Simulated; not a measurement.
# The cost of calculations on VCo

The system is a periodic cell of composition VCo. A relaxation of cell and atoms at the r²SCAN level (4 atoms, 10×14×10 k mesh) took 21 min, on 1 thread of an Arm Neoverse N1.

Starting cell: 4 atoms, edges of 4.094, 2.878 and 4.091 Å, angles of 90°, 12.05 Å³ per atom. Relaxation of cell and atoms, run with an electronic-structure code. Further output: populations. Settings: plane waves to 500 eV with PAW; a 10×14×10 k mesh; spin-polarised. r²SCAN took 21 min on 1 thread of an Arm Neoverse N1. Result: relaxed volume 12.05 Å³/atom, no gap, net moment 3.94 μB.

Starting cell: 4 atoms, space group Pmma, edges of 4.241, 2.632 and 4.567 Å, angles of 90°, 12.74 Å³ per atom. Relaxation of cell and atoms, run with an electronic-structure code. Settings: plane waves to 420 eV with PAW; a 6×8×4 k mesh; no spin polarisation. PBEsol took 38 s on 1 thread of an Arm Neoverse V1. Result: relaxed volume 11.33 Å³/atom, no gap.

The r²SCAN run was launched with `dft run input.yaml --threads 1 --pin off --max-ram 2560MiB --backend cpu --events-out ev --progress --plain --runs-dir out`.

Times are wall-clock times, each measured once on a shared host, where other jobs can slow it. The program was a development build of December 2026, and later builds may differ in speed. With spin, its times can include a search for a lower state. Some runs may not have reached the lowest state. Results belong to these settings; their convergence is not shown here.
